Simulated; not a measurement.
# What HF and r²SCAN cost for CH3F2GeK

CH3F2GeK has 8 atoms, and is taken here as neutral and with spin multiplicity 1. A run at the r²SCAN-D4/def2-SVP level (113 basis functions) took 2.5 s, on 2 threads of an Arm Neoverse V2. Every run below took under ten seconds.

Neighbour distances include: K–Ge 3.02 Å, Ge–F 1.98 Å, Ge–C 2.09 Å, K–F 2.19 to 2.30 Å. Single points, computed with an electronic-structure code. Each one ran with 2 threads of an Arm Neoverse V2.

| Method | Basis | Energy (hartree) | Wall time | Notes |
| --- | --- | --- | --- | --- |
| r²SCAN-D4 | def2-SVP (113 functions) | −2915.88678 | 2.5 s | no search from other starts |
| HF | STO-3G (49 functions) | −2880.04390 | 0.24 s |  |

No cost ratio is given, since the runs differ in settings.

The r²SCAN-D4/def2-SVP run was launched with `dft run input.yaml --threads 2 --pin off --max-ram 4350MiB --events-out events.jsonl --progress --plain --runs-dir runs`.

Times are wall-clock times, each measured once on a host shared with other jobs, which makes it rough. The program was a development build of December 2026, and later builds may differ in speed. Unless noted, its times include a search for a lower state from other starts. The results hold for the settings shown, and need not be converged.
